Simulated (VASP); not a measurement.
What LDA and r²SCAN cost for LiW

The system is a crystal of composition LiW. A relaxation of cell and atoms at the r²SCAN level (4 atoms, 5×5×5 k mesh) took 1.8 min in VASP, with 1 MPI rank on an Intel Xeon 6975P-C (Granite Rapids). Every run below took under five minutes.

Starting cell: 4 atoms, space group Fd-3m, edges of 4.435 Å, angles of 60°, 15.42 Å³ per atom. Relaxations of cell and atoms, run with VASP 6.6.1. Settings: plane waves to 600 eV with PAW (Li_sv, W_sv); a 5×5×5 k mesh; no spin polarisation. Each run used 1 MPI rank on an Intel Xeon 6975P-C (Granite Rapids).

Method  Relaxed volume (Å³/atom)  Gap (eV)  Wall time
LDA     14.09                     none      18 s
r²SCAN  14.81                     none      1.8 min

No ratio is drawn from the two times, because of possibly different numbers of steps. The cell relaxes to 14.81 Å³ per atom with r²SCAN, against 14.09 with LDA. The time of r²SCAN includes a first step with PBE, which took 6.9 s.

Each step of the r²SCAN run was launched with:
    mpirun -np 1 vasp_std > vasp.out

Each time is the wall time of a single run on a host shared with other jobs, which makes it rough. Results belong to these settings; their convergence is not shown here.
